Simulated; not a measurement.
# How long does CCSD(T) take for C6H3NO?

C6H3NO (SMILES N#CC=CC#CC=O) has 11 atoms, and is taken here as neutral and with spin multiplicity 1. A run at the CCSD(T)/def2-SVP level (127 basis functions) needed 33 s, on 2 threads of an Intel Xeon at 2.7 GHz. Every run below took under a minute.

Neighbour distances: C–O 1.21 Å, C–N 1.16 Å, C–C 1.22 to 1.45 Å, C–H 1.09 to 1.12 Å. Single points, computed with an electronic-structure code. Each one ran with 2 threads of an Intel Xeon at 2.7 GHz.

| Method | Basis | Energy (hartree) | Correlation energy (hartree) | Wall time | Notes |
| --- | --- | --- | --- | --- | --- |
| MP2 | def2-TZVPP (290 functions) | −359.61385 | −1.32121 | 12 s | 8 frozen orbitals |
| CCSD(T) | def2-SVP (127 functions) | −359.04718 | −1.16674 | 33 s | 8 frozen orbitals |

No cost ratio is given, since the runs differ in settings.

Another geometry was used too. Neighbour distances: C–O 1.20 Å, C–N 1.15 Å, C–C 1.21 to 1.43 Å, C–H 1.08 to 1.11 Å. Single point, run with an electronic-structure code. Settings: def2-SVP (127 functions); no search from other starts. r²SCAN-D4 took 2.1 s on 2 threads of an Intel Xeon at 2.7 GHz. Result: energy −359.81921 hartree.

The CCSD(T)/def2-SVP run was launched with `dft run input.yaml --threads 2 --pin off --max-ram 4350MiB --events-out events.jsonl --progress --plain --runs-dir runs`.

Times are wall-clock times, each measured once on a host shared with other jobs, which makes it rough. The times of the program are those of a development build of December 2026. Unless noted, its times include a search for a lower state from other starts. Results belong to these settings; their convergence is not shown here.
